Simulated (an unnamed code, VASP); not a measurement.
# Mg6Te6 at 2 levels of theory: results, times and hardware

The system is a slab of composition Mg6Te6. A run at the HSE06 level (12 atoms, 4×3×1 k mesh) took 31 min in VASP, with 4 MPI ranks on an Intel Xeon Platinum 8488C (Sapphire Rapids).

Cell: 12 atoms, edges of 4.553, 6.439 and 24.382 Å, angles of 90°. Single points with forces and stress, run with VASP 6.6.1. Settings: plane waves to 520 eV with PAW (Mg, Te); no spin polarisation.

| Method | k mesh | Gap (eV) | Largest force (eV/Å) | Wall time | Hardware | Notes |
| --- | --- | --- | --- | --- | --- | --- |
| PBEsol | 6×4×1 | 2.47 | 0.028 | 7.9 min | 1 MPI rank, AMD EPYC 7R13 (Zen 3) |  |
| HSE06 | 4×3×1 | 3.30 | 0.055 | 31 min | 4 MPI ranks, Intel Xeon Platinum 8488C (Sapphire Rapids) | PRECFOCK = Fast |

No cost ratio is given, since the runs differ in hardware and settings. The time of HSE06 includes a first step with PBE, which took 3.3 min.

The cell is the same as above. Single point with forces, populations and analysis of states, computed with the unnamed code. Settings: plane waves to 420 eV with PAW; a 4×3×1 k mesh; no spin polarisation. Result: gap 3.38 eV, largest force 0.060 eV/Å.

Each step of the HSE06 (VASP) run was launched with `mpirun -np 4 vasp_std > vasp.out`.

Times are wall-clock times, each measured once on a host shared with other jobs, which makes it rough. Gaps lie between the cell's highest filled and lowest empty level on the k mesh. Results belong to these settings; their convergence is not shown here.
